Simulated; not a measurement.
# Timings for C2H5Si: PBE, CCSD(T) and more

C2H5Si (SMILES C=[C+][SiH3]) has 8 atoms, and is taken here with a charge of +1 and with spin multiplicity 1. A run at the CCSD(T)/def2-TZVPP level (174 basis functions) took 24 s, on 2 threads of an Arm Neoverse V1.

Neighbour distances: Si–C 1.87 Å, C–C 1.27 Å, Si–H 1.47 to 1.50 Å, C–H 1.10 Å. Single points, run with an electronic-structure code. Settings: def2-TZVPP (174 functions). Each run used 2 threads of an Arm Neoverse V1.
- PBE-D4: 1.7 s; energy −368.09574 hartree
- r²SCAN-D4: 3.4 s; energy −368.27662 hartree
- B3LYP-D4: 2.4 s; energy −368.39056 hartree
- PBE0-D4: 2.2 s; energy −368.13007 hartree, HOMO–LUMO gap 5.26 eV
- ωB97M-V: 7.5 s; energy −368.28719 hartree
- CCSD(T) (7 frozen orbitals): 24 s; energy −367.72700 hartree, correlation energy −0.46450 hartree

On like hardware and at like settings, r²SCAN-D4 took about 2.0 times as long as PBE-D4, ωB97M-V about 4.4 times and CCSD(T) about 14 times.

The CCSD(T) run was launched with `dft run in.yaml --threads 2 --pin off --events-out ev --progress --plain --max-ram 4352MiB`.

Times are wall-clock times, each measured once on a shared host, where other jobs can slow it. The program was a development build of December 2026, and later builds may differ in speed. Unless noted, its times include a search for a lower state from other starts. Results belong to these settings; their convergence is not shown here.
